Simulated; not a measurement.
# C42H16S14 at 3 levels of theory: results, times and hardware

C42H16S14 has 72 atoms, and is taken here with a charge of +1 and with spin multiplicity 2. A run at the PBE0-D4/def2-TZVP level (1916 basis functions) finished in 45 s, on one NVIDIA H100 GPU and 11 threads of an AMD EPYC 7R13 (Zen 3).

Neighbour distances: C–S 1.74 to 1.77 Å, C–C 1.38 to 1.44 Å, C–H 1.10 Å. Single points, run with an electronic-structure code. Settings: density fitting. Each one ran with one NVIDIA H100 GPU and 11 threads of an AMD EPYC 7R13 (Zen 3).
- PBE-D4 (def2-TZVP, 1916 functions; unrestricted; no search from other starts; started from an earlier run): 21 s; energy −7181.19987 hartree
- CAM-B3LYP (def2-SVP, 920 functions; restricted open-shell; also forces): 49 s; energy −7180.80134 hartree
- PBE0-D4 (def2-TZVP, 1916 functions; unrestricted; no search from other starts): 45 s; energy −7181.66101 hartree

No ratio to PBE-D4/def2-TZVP is drawn for CAM-B3LYP/def2-SVP or PBE0-D4/def2-TZVP, since the runs differ in settings.

The PBE0-D4/def2-TZVP run was launched with `dft run in.yaml --threads 11 --pin off --events-out ev --progress --plain --max-ram 174080MiB --backend cuda --devices 0, --max-vram 75GiB`.

Times are wall-clock times, each measured once on a shared host, where other jobs can slow it. The times of the program are those of a development build of December 2026. Unless noted, its times include a search for a lower state from other starts. The results hold for the settings shown, and need not be converged.
